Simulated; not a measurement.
# The cost of calculations on Au4Se2

Au4Se2 has 6 atoms, and is taken here with a charge of +1 and with spin multiplicity 2. A run at the RPA@PBE/def2-TZVP level (256 basis functions) finished in 16 s, on 4 threads of an Intel Xeon 6975P-C (Granite Rapids), building on an earlier run. Every run below took under a minute.

Neighbour distances: Au–Au 3.06 Å, Au–Se 2.37 to 2.49 Å. Single points, computed with an electronic-structure code. Settings: unrestricted; no search from other starts; core potential. Each run used 4 threads of an Intel Xeon 6975P-C (Granite Rapids).

| Method | Basis | Energy (hartree) | Correlation energy (hartree) | Wall time | Notes |
| --- | --- | --- | --- | --- | --- |
| LDA | def2-TZVP (256 functions) | −5338.37294 | – | 2.5 s | started from an earlier run |
| PBE-D4 | def2-TZVP (256 functions) | −5345.43356 | – | 5.5 s | started from an earlier run; also forces |
| r²SCAN-D4 | def2-TZVP (256 functions) | −5346.18018 | – | 11 s | started from an earlier run |
| B3LYP-D4 | def2-TZVP (256 functions) | −5346.23886 | – | 10 s | started from an earlier run |
| BHLYP-D4 | def2-TZVP (256 functions) | −5345.40226 | – | 12 s | started from an earlier run |
| PBE0-D4 | def2-TZVP (256 functions) | −5345.38745 | – | 12 s | started from an earlier run |
| B2PLYP | def2-SVP (192 functions) | −5343.69067 | – | 31 s | 18 frozen orbitals; also forces |
| MP2 | def2-TZVP (256 functions) | −5341.00443 | −2.20558 | 15 s | 18 frozen orbitals; started from an earlier run |
| RPA@PBE | def2-TZVP (256 functions) | −5341.55767 | −2.92671 | 16 s | 18 frozen orbitals; started from an earlier run |

No ratio to PBE-D4/def2-TZVP is drawn for the higher levels, since the runs differ in settings.

The RPA@PBE/def2-TZVP run was launched with `dft run in.yaml --threads 4 --pin off --events-out ev --progress --plain --max-ram 4787MiB`.

Each time is the wall time of a single run on a shared host, where other jobs can slow it. The program was a development build of December 2026, and later builds may differ in speed. The results hold for the settings shown, and need not be converged.
